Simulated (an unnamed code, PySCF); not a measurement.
What r²SCAN and CCSD(T) cost for C3H10OSi3

C3H10OSi3 (SMILES C#C[SiH](O[SiH3])[SiH2]C) has 17 atoms, and is taken here as neutral and with spin multiplicity 1. A run at the CCSD(T)/def2-SVP level (160 basis functions) took 34 s in the unnamed code, on 4 threads of an Arm Neoverse V1.

Neighbour distances include: Si–Si 2.35 Å, Si–O 1.66 Å, Si–C 1.84 to 1.89 Å, C–C 1.22 Å. Single points, computed with the unnamed code. Each one ran with 4 threads of an Arm Neoverse V1.

Method   Basis                       Energy (hartree)  Correlation energy (hartree)  Wall time  Notes
MP2      def2-TZVPP (390 functions)  −1062.32873       −1.08074                      13 s       19 frozen orbitals
CCSD(T)  def2-SVP (160 functions)    −1061.68473       −0.98112                      34 s       19 frozen orbitals

No ratio is drawn from the two times, since the runs differ in settings.

Another geometry was used too. Neighbour distances include: Si–Si 2.31 Å, Si–O 1.61 to 1.63 Å, Si–C 1.86 to 1.90 Å, C–C 1.20 Å. NMR calculation, run with PySCF 2.14.0 (with in-house routines). Settings: 6-311G** (210 functions); density fitting; continuum solvent, cyclohexane; WP04. Result: mean C shielding 124.1 ppm, mean H shielding 29.60 ppm, HOMO–LUMO gap 6.33 eV.

Neighbour distances include: Si–Si 2.31 Å, Si–O 1.61 to 1.63 Å, Si–C 1.86 to 1.90 Å, C–C 1.20 Å. Single point, run with the unnamed code. Settings: def2-SVP (160 functions); no search from other starts. r²SCAN-D4 took 2.3 s on 4 threads of an Arm Neoverse V1. Result: energy −1063.43432 hartree.

The CCSD(T)/def2-SVP run was launched with:
    dft run input.yaml --threads 4 --pin off --max-ram 7830MiB --events-out events.jsonl --progress --plain --runs-dir runs

Each time is the wall time of a single run on a shared host, where other jobs can slow it. The unnamed code was a development build of December 2026, and later builds may differ in speed. Unless noted, its times include a search for a lower state from other starts. The results hold for the settings shown, and need not be converged.
